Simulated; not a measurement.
# TiAlN4H11O3 at 8 levels of theory: results, times and hardware

TiAlN4H11O3 has 20 atoms, and is taken here as neutral and with spin multiplicity 1. A run at the CCSD(T)/def2-TZVPP level needed 50 s, on one NVIDIA H100 GPU and 4 threads of an AMD EPYC 7R13 (Zen 3).

Neighbour distances include: Ti–Al 3.07 Å, Ti–O 2.10 Å, Ti–N 1.88 to 2.13 Å, Al–O 1.72 to 1.82 Å. Single points, run with an electronic-structure code. Settings: def2-TZVPP. Each run used one NVIDIA H100 GPU and 4 threads of an AMD EPYC 7R13 (Zen 3).

| Method | Energy (hartree) | Dipole (D) | Wall time | Notes |
| --- | --- | --- | --- | --- |
| PBE-D4 | −1542.95140 | 3.07 | 3.3 s | also forces |
| r²SCAN-D4 | −1543.52689 | 3.08 | 3.0 s | also forces |
| B3LYP-D4 | −1543.87000 | 3.07 | 2.7 s | also forces |
| PBE0-D4 | −1542.98578 | 3.06 | 2.6 s | also forces |
| ωB97M-V | −1543.55937 | 3.03 | 4.0 s | also forces |
| B2PLYP | −1543.20349 | – | 3.7 s |  |
| MP2 | −1541.81609 | – | 4.4 s |  |
| CCSD(T) | −1541.94101 | – | 50 s |  |

No ratio to PBE-D4 is drawn for the higher levels, because of different settings or a GPU on a shared host.

Each time is the wall time of a single run on a shared host, where other jobs can slow it. Other jobs may have used the GPU too. The program was a development build of December 2026, and later builds may differ in speed. Unless noted, its times include a search for a lower state from other starts. Results belong to these settings; their convergence is not shown here.
